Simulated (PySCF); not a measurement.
# The cost of calculations on CH12OSi4

CH12OSi4 (SMILES C[SiH2][SiH](O)[SiH2][SiH3]) has 18 atoms, and is taken here as neutral and with spin multiplicity 1. A run at the B3LYP/def2-SVP level (160 basis functions) took 26 s in PySCF, on 1 thread of an Intel Xeon at 2.5 GHz. Every run below took under five minutes.

Neighbour distances include: Si–Si 2.32 Å, Si–O 1.64 Å, Si–C 1.90 Å, Si–H 1.46 to 1.48 Å. NMR calculation, computed with PySCF 2.14.0 (with in-house routines). Settings: pcSseg-1 (190 functions); density fitting; continuum solvent, dimethylsulfoxide. B97-2 took 66 s on 1 thread of an Intel Xeon at 2.5 GHz. Result: mean C shielding 197.4 ppm, mean H shielding 29.15 ppm, HOMO–LUMO gap 6.28 eV.

The geometry is the same as above. Single point, run with PySCF 2.14.0 (with in-house routines). Settings: def2-SVP (160 functions); density fitting; continuum solvent, dimethylsulfoxide. B3LYP took 26 s on 1 thread of an Intel Xeon at 2.5 GHz. Result: energy −1278.17945 hartree, HOMO–LUMO gap 6.17 eV, dipole 1.66 D.

Each time is the wall time of a single run on a shared host, where other jobs can slow it. Results belong to these settings; their convergence is not shown here.
